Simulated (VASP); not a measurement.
# Rb2LuCuCl6 at 2 levels of theory: results, times and hardware

The system is a crystal of composition Rb2LuCuCl6. A run at the r²SCAN level (10 atoms, 3×3×3 k mesh) finished in 10 min in VASP, with 1 MPI rank on an Intel Xeon.

Cell: 10 atoms, space group Fm-3m, edges of 7.298 Å, angles of 60°, 27.49 Å³ per atom. Single points with forces and stress, run with VASP 6.6.1. Settings: a 3×3×3 k mesh; no spin polarisation.

| Method | Basis | Gap (eV) | Pressure (GPa) | Largest force (eV/Å) | Wall time | Hardware |
| --- | --- | --- | --- | --- | --- | --- |
| PBEsol | PAW (Cl, Cu, Lu, Rb_sv), 600 eV | 2.17 | −1.8 | 0.089 | 2.3 min | 1 MPI rank, Intel Xeon (Emerald Rapids) |
| r²SCAN | PAW (Cl, Cu, Lu, Rb_sv), 660 eV | 2.80 | −0.9 | 0.088 | 10 min | 1 MPI rank, Intel Xeon |

No cost ratio is given, since the runs differ in hardware and settings. The time of r²SCAN includes a first step with PBE, which took 3.0 min.

Each step of the r²SCAN run was launched with `mpirun -np 1 vasp_std > vasp.out`.

Times are wall-clock times, each measured once on a shared host, where other jobs can slow it. Gaps are read on the k mesh, which can miss the band edges. The results hold for the settings shown, and need not be converged.
